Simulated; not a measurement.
How long does CCSD(T) take for InN2?

InN2 has 3 atoms, and is taken here with a charge of −1 and with spin multiplicity 1. A run at the CCSD(T)/def2-TZVPD level (130 basis functions) took 19 s, on 4 threads of an Intel Xeon Platinum 8488C (Sapphire Rapids), building on an earlier run. Every run below took under a minute.

Neighbour distances: N–N 1.11 Å. No bond of normal length joins In and N2, which come within 2.84 Å. Single points, computed with an electronic-structure code. Settings: def2-TZVPD (130 functions); core potential. Each one ran with 4 threads of an Intel Xeon Platinum 8488C (Sapphire Rapids).

Method     Energy (hartree)  Correlation energy (hartree)  HOMO–LUMO gap (eV)  Wall time  Notes
PBE-D4     −299.58291        –                             0.02                0.80 s     no search from other starts; started from an earlier run
r²SCAN-D4  −299.69993        –                             0.25                1.2 s      no search from other starts; started from an earlier run
PBE0-D4    −299.56297        –                             1.18                1.8 s
CCSD(T)    −298.83230        −0.68998                      –                   19 s       6 frozen orbitals; no search from other starts; started from an earlier run

No ratio to PBE-D4 is drawn for r²SCAN-D4, PBE0-D4 or CCSD(T), because of different settings or a start from an earlier run. The highest filled level lies above zero in at least one run, where the extra charge is then held only by the finite basis.

The CCSD(T) run was launched with:
    dft run in.yaml --threads 4 --pin off --events-out ev --progress --plain --max-ram 3916MiB

Each time is the wall time of a single run on a shared host, where other jobs can slow it. The program was a development build of December 2026, and later builds may differ in speed. Unless noted, its times include a search for a lower state from other starts. Results belong to these settings; their convergence is not shown here.
